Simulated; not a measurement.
# NbO2: results and run times by method

NbO2 has 3 atoms, and is taken here as neutral and with spin multiplicity 4, which need not be its ground state. A run at the CCSD(T)/def2-TZVPP level (118 basis functions) needed 6.0 s, on 4 threads of an AMD EPYC 9R45 (Zen 5), building on an earlier run. Every run below took under ten seconds.

Neighbour distances: Nb–O 1.69 to 1.93 Å. Single points, computed with an electronic-structure code. Settings: unrestricted; no search from other starts. Hardware for each run: 4 threads of an AMD EPYC 9R45 (Zen 5).

| Method | Basis | Energy (hartree) | Correlation energy (hartree) | Wall time | Notes |
| --- | --- | --- | --- | --- | --- |
| PBE-D4 | def2-TZVP (102 functions) | −207.32235 | – | 0.45 s | core potential; started from an earlier run |
| B97M-V | def2-TZVP (102 functions) | −207.40036 | – | 2.8 s | core potential; started from an earlier run |
| r²SCAN-D4 | def2-TZVP (102 functions) | −207.40775 | – | 1.4 s | core potential; started from an earlier run |
| HF | STO-3G (37 functions) | −3863.71634 | – | 0.15 s |  |
| B3LYP-D4 | def2-TZVP (102 functions) | −207.46178 | – | 0.90 s | core potential; started from an earlier run |
| ωB97M-V | def2-TZVP (102 functions) | −207.30235 | – | 3.4 s | core potential; started from an earlier run |
| ωB97X-V | def2-TZVP (102 functions) | −207.33326 | – | 3.5 s | core potential; started from an earlier run |
| MP2 | def2-TZVP (102 functions) | −206.92415 | −0.77577 | 0.40 s | 2 frozen orbitals; core potential; started from an earlier run |
| RPA@PBE | def2-TZVP (102 functions) | −207.24919 | −1.18563 | 0.70 s | 2 frozen orbitals; core potential; started from an earlier run |
| CCSD(T) | def2-TZVPP (118 functions) | −207.01823 | −0.86290 | 6.0 s | 2 frozen orbitals; core potential; started from an earlier run |

No ratio to PBE-D4/def2-TZVP is drawn for the higher levels, because of different settings or a start from an earlier run.

The CCSD(T)/def2-TZVPP run was launched with `dft run in.yaml --threads 4 --pin off --events-out ev --progress --plain --max-ram 3916MiB`.

Each time is the wall time of a single run on a shared host, where other jobs can slow it. The times of the program are those of a development build of December 2026. Results belong to these settings; their convergence is not shown here.
